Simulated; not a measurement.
# How long does RPA@PBE take for In5Sn?

In5Sn has 6 atoms, and is taken here as neutral and with spin multiplicity 2. A run at the RPA@PBE/def2-TZVP level (300 basis functions) finished in 58 s, on 4 threads of an Arm Neoverse V1, building on an earlier run. Every run below took under five minutes.

Neighbour distances: In–Sn 2.82 to 2.98 Å, In–In 2.90 to 3.51 Å. Single points, computed with an electronic-structure code. Settings: def2-TZVP (300 functions); unrestricted; no search from other starts; core potential; started from an earlier run. Each one ran with 4 threads of an Arm Neoverse V1.
- PBE-D4: 15 s; energy −1165.23061 hartree
- r²SCAN-D4: 37 s; energy −1165.61808 hartree
- PBE0-D4 (also forces): 44 s; energy −1165.20025 hartree, dipole 1.06 D
- r²SCAN0-D4: 4.6 min; energy −1165.40835 hartree
- MP2 (24 frozen orbitals): 68 s; energy −1161.29515 hartree, correlation energy −1.76240 hartree
- RPA@PBE (24 frozen orbitals): 58 s; energy −1161.77486 hartree, correlation energy −2.34123 hartree

No ratio to PBE-D4 is drawn for the higher levels, because of different settings or a start from an earlier run. ⟨S²⟩ of the unrestricted determinant reaches 1.97, against 0.75 for a pure spin state.

The RPA@PBE run was launched with `dft run in.yaml --threads 4 --pin off --events-out ev --progress --plain --max-ram 6963MiB`.

Each time is the wall time of a single run on a host shared with other jobs, which makes it rough. The program was a development build of December 2026, and later builds may differ in speed. The results hold for the settings shown, and need not be converged.
